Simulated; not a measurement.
Si3H8S: results and run times by method

Si3H8S (SMILES [SiH3][SiH2]S[SiH3]) has 12 atoms, and is taken here as neutral and with spin multiplicity 1. A run at the CCSD(T)/def2-TZVPP level (280 basis functions) took 2.3 min, on 4 threads of an Arm Neoverse V1. Every run below took under five minutes.

Neighbour distances: Si–S 2.14 to 2.15 Å, Si–Si 2.34 Å, Si–H 1.48 to 1.49 Å. Single points, run with an electronic-structure code. Each one ran with 4 threads of an Arm Neoverse V1.

Method     Basis                       Energy (hartree)  Correlation energy (hartree)  HOMO–LUMO gap (eV)  Dipole (D)  Wall time  Notes
BLYP-D4    def2-TZVPP (280 functions)  −1271.55050       –                             4.81                –           2.8 s
revPBE-D4  def2-TZVPP (280 functions)  −1271.33216       –                             4.85                –           2.5 s
B97M-V     def2-TZVPP (280 functions)  −1271.23807       –                             5.35                –           11 s
r²SCAN-D4  def2-TZVPP (280 functions)  −1271.45117       –                             5.33                0.87        6.5 s      also forces
HSE06-D4   def2-TZVPP (280 functions)  −1271.02863       –                             5.98                –           4.7 s
PBE0-D4    def2-TZVPP (280 functions)  −1271.05741       –                             6.75                –           4.4 s
ωB97X-V    def2-TZVPP (280 functions)  −1271.36392       –                             11.05               –           11 s
B2PLYP     def2-TZVPP (280 functions)  −1271.05753       –                             –                   –           7.0 s      20 frozen orbitals
MP2        def2-QZVPP (520 functions)  −1269.71807       −0.60433                      –                   –           27 s       20 frozen orbitals
RPA@PBE    def2-TZVPP (280 functions)  −1270.08818       −1.07930                      –                   –           6.0 s      20 frozen orbitals
CCSD(T)    def2-TZVPP (280 functions)  −1269.73749       −0.66201                      –                   –           2.3 min    20 frozen orbitals

On like hardware and at like settings, B2PLYP/def2-TZVPP took about 2.5 times as long as BLYP-D4/def2-TZVPP, RPA@PBE/def2-TZVPP about 2.2 times and CCSD(T)/def2-TZVPP about 50 times. No ratio to BLYP-D4/def2-TZVPP is drawn for r²SCAN-D4/def2-TZVPP or MP2/def2-QZVPP, since the runs differ in settings.

The CCSD(T)/def2-TZVPP run was launched with:
    dft run in.yaml --threads 4 --pin off --events-out ev --progress --plain --max-ram 10444MiB

Each time is the wall time of a single run on a host shared with other jobs, which makes it rough. The program was a development build of December 2026, and later builds may differ in speed. Unless noted, its times include a search for a lower state from other starts. The results hold for the settings shown, and need not be converged.
